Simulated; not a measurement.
# The cost of calculations on SrHfCl6

The system is a crystal of composition SrHfCl6. A relaxation of cell and atoms at the r²SCAN+rVV10 level (8 atoms, 4×4×4 k mesh) needed 31 s, on 4 threads of an Arm Neoverse V2.

Starting cell: 8 atoms, space group R-3m, edges of 6.010 Å, angles of 99.9°, 25.75 Å³ per atom. Relaxation of cell and atoms, run with an electronic-structure code. Settings: plane waves to 500 eV with PAW; a 4×4×4 k mesh; no spin polarisation. r²SCAN+rVV10 took 31 s on 4 threads of an Arm Neoverse V2. Result: relaxed volume 25.96 Å³/atom, gap 3.73 eV.

Starting cell: 8 atoms, space group R-3m, edges of 6.213 Å, angles of 98.3°, 28.93 Å³ per atom. Relaxation of cell and atoms, run with an electronic-structure code. Further output: fields on a grid. Settings: plane waves to 420 eV with PAW; a 4×4×4 k mesh; no spin polarisation. PBEsol took 17 s on 4 threads of an Arm Neoverse V2. Result: relaxed volume 25.75 Å³/atom, gap 3.22 eV.

The r²SCAN+rVV10 run was launched with `dft run input.yaml --threads 4 --pin off --max-ram 4608MiB --backend cpu --events-out ev --progress --plain --runs-dir out`.

Each time is the wall time of a single run on a host shared with other jobs, which makes it rough. The program was a development build of December 2026, and later builds may differ in speed. Gaps are read on the k mesh, which can miss the band edges. The results hold for the settings shown, and need not be converged.
